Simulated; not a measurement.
# The cost of calculations on C3H5FO2

C3H5FO2 (SMILES COC1(F)CO1) has 11 atoms, and is taken here as neutral and with spin multiplicity 1. A run at the CCSD(T)/def2-TZVPP level (256 basis functions) took 4.1 min, on 4 threads of an Arm Neoverse V2. Every run below took under five minutes.

Neighbour distances: C–F 1.36 Å, C–O 1.34 to 1.45 Å, C–C 1.44 Å, C–H 1.09 Å. Single points, run with an electronic-structure code. Hardware for each run: 4 threads of an Arm Neoverse V2.

| Method | Basis | Energy (hartree) | Correlation energy (hartree) | HOMO–LUMO gap (eV) | Dipole (D) | Wall time | Notes |
| --- | --- | --- | --- | --- | --- | --- | --- |
| PBE-D4 | def2-TZVPP (256 functions) | −367.32716 | – | 7.23 | 0.98 | 2.3 s | also forces |
| r²SCAN-D4 | def2-TZVPP (256 functions) | −367.54102 | – | 8.08 | 1.03 | 4.6 s | also forces |
| B3LYP-D4 | def2-TZVPP (256 functions) | −367.73353 | – | 9.41 | 1.06 | 4.0 s | also forces |
| PBE0-D4 | def2-TZVPP (256 functions) | −367.33467 | – | 10.03 | – | 2.7 s |  |
| ωB97X-V | def2-TZVPP (256 functions) | −367.60794 | – | 14.55 | – | 7.0 s |  |
| B2PLYP | def2-TZVPP (256 functions) | −367.46478 | – | – | – | 5.5 s | 6 frozen orbitals |
| MP2 | def2-QZVPP (492 functions) | −367.09948 | −1.30403 | – | – | 24 s | 6 frozen orbitals |
| CCSD(T) | def2-TZVPP (256 functions) | −367.06065 | −1.28166 | – | – | 4.1 min | 6 frozen orbitals |

On like hardware and at like settings, r²SCAN-D4/def2-TZVPP took about 2.0 times as long as PBE-D4/def2-TZVPP, and B3LYP-D4/def2-TZVPP about 1.7 times. No ratio to PBE-D4/def2-TZVPP is drawn for the other higher levels, since the runs differ in settings.

The CCSD(T)/def2-TZVPP run was launched with `dft run in.yaml --threads 4 --pin off --events-out ev --progress --plain --max-ram 10444MiB`.

Times are wall-clock times, each measured once on a shared host, where other jobs can slow it. The times of the program are those of a development build of December 2026. Unless noted, its times include a search for a lower state from other starts. Results belong to these settings; their convergence is not shown here.
